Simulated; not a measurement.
How long does CCSD(T) take for GaSiH4OF?

GaSiH4OF (SMILES [OH][GaH][SiH2]F) has 8 atoms, and is taken here as neutral and with spin multiplicity 1. A run at the CCSD(T)/cc-pVDZ level (93 basis functions) finished in 39 s, on 1 thread of an Arm Neoverse V1. Every run below took under five minutes.

Neighbour distances include: Ga–Si 2.42 Å, Ga–O 1.79 Å, Si–F 1.61 Å, Ga–H 1.56 Å. Single points, run with an electronic-structure code. Settings: cc-pVDZ (93 functions). Hardware for each run: 1 thread of an Arm Neoverse V1.

Method   Energy (hartree)  Correlation energy (hartree)  HOMO–LUMO gap (eV)  Wall time  Notes
BLYP     −2391.88738       –                             4.02                10 s
PBE      −2391.22902       –                             4.07                10 s
r²SCAN   −2391.73700       –                             4.55                20 s
HF       −2388.85516       –                             11.65               5.1 s
B3LYP    −2391.92518       –                             5.59                12 s
PBE0     −2391.30252       –                             6.04                13 s
ωB97M-V  −2391.67527       –                             9.85                1.8 min
B2PLYP   −2391.17907       –                             –                   19 s       16 frozen orbitals
MP2      −2389.41340       −0.55824                      –                   6.0 s      16 frozen orbitals
RPA@PBE  −2389.70992       −0.91374                      –                   19 s       16 frozen orbitals
CCSD(T)  −2389.46211       −0.60695                      –                   39 s       16 frozen orbitals

At the same numerical settings on the same kind of machine, B2PLYP took about 1.9 times as long as PBE, MP2 about 0.59 times and RPA@PBE about 1.8 times. A ratio under one can come from fewer iterations or a quieter host. No ratio to PBE is drawn for CCSD(T), since the runs differ in settings. MP2 gives 92 % of the correlation energy of CCSD(T).

The CCSD(T) run was launched with:
    dft run in.yaml --threads 1 --pin off --max-ram 2610MiB --events-out events.jsonl --progress --plain --runs-dir runs

Each time is the wall time of a single run on a shared host, where other jobs can slow it. The times of the program are those of a development build of December 2026. Unless noted, its times include a search for a lower state from other starts. Results belong to these settings; their convergence is not shown here.
